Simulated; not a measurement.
# C2HClN2O at 2 levels of theory: results, times and hardware

C2HClN2O (SMILES Clc1ncon1) has 7 atoms, and is taken here as neutral and with spin multiplicity 1. A run at the r²SCAN-D4/def2-SVP level (93 basis functions) took 2.0 s, on 2 threads of an Intel Xeon at 2.7 GHz. Every run below took under ten seconds.

Neighbour distances include: C–Cl 1.67 Å, N–O 1.35 Å, C–O 1.33 Å, C–N 1.29 to 1.37 Å. Single points, run with an electronic-structure code. Each run used 2 threads of an Intel Xeon at 2.7 GHz.

| Method | Basis | Energy (hartree) | Wall time | Notes |
| --- | --- | --- | --- | --- |
| r²SCAN-D4 | def2-SVP (93 functions) | −721.17545 | 2.0 s | no search from other starts |
| HF | STO-3G (35 functions) | −711.23749 | 0.22 s |  |

No cost ratio is given, since the runs differ in settings.

The r²SCAN-D4/def2-SVP run was launched with `dft run input.yaml --threads 2 --pin off --max-ram 4350MiB --events-out events.jsonl --progress --plain --runs-dir runs`.

Times are wall-clock times, each measured once on a host shared with other jobs, which makes it rough. The program was a development build of December 2026, and later builds may differ in speed. Unless noted, its times include a search for a lower state from other starts. Results belong to these settings; their convergence is not shown here.
